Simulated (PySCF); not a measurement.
# What CAM-B3LYP and PBE0 cost for C3H12O2Si3

C3H12O2Si3 (SMILES C[SiH2]O[SiH]1CC[SiH2]O1) has 20 atoms, and is taken here as neutral and with spin multiplicity 1. An NMR calculation at the PBE0/pcSseg-1 level (217 basis functions) needed 80 s in PySCF, on 1 thread of an Arm Neoverse N1. Every run below took under five minutes.

Neighbour distances include: Si–O 1.65 to 1.68 Å, Si–C 1.87 to 1.90 Å, C–C 1.55 Å, Si–H 1.48 to 1.49 Å. NMR calculations, computed with PySCF 2.14.0 (with in-house routines). Settings: pcSseg-1 (217 functions); density fitting. Hardware for each run: 1 thread of an Arm Neoverse N1.

| Method | Mean C shielding (ppm) | Mean H shielding (ppm) | HOMO–LUMO gap (eV) | Wall time | Notes |
| --- | --- | --- | --- | --- | --- |
| CAM-B3LYP | 176.6 | 28.93 | 10.98 | 1.9 min |  |
| PBE0 | 178.6 | 28.77 | 8.61 | 80 s | continuum solvent, cyclohexane |

No cost ratio is given, since the runs differ in settings.

Each time is the wall time of a single run on a host shared with other jobs, which makes it rough. Results belong to these settings; their convergence is not shown here.
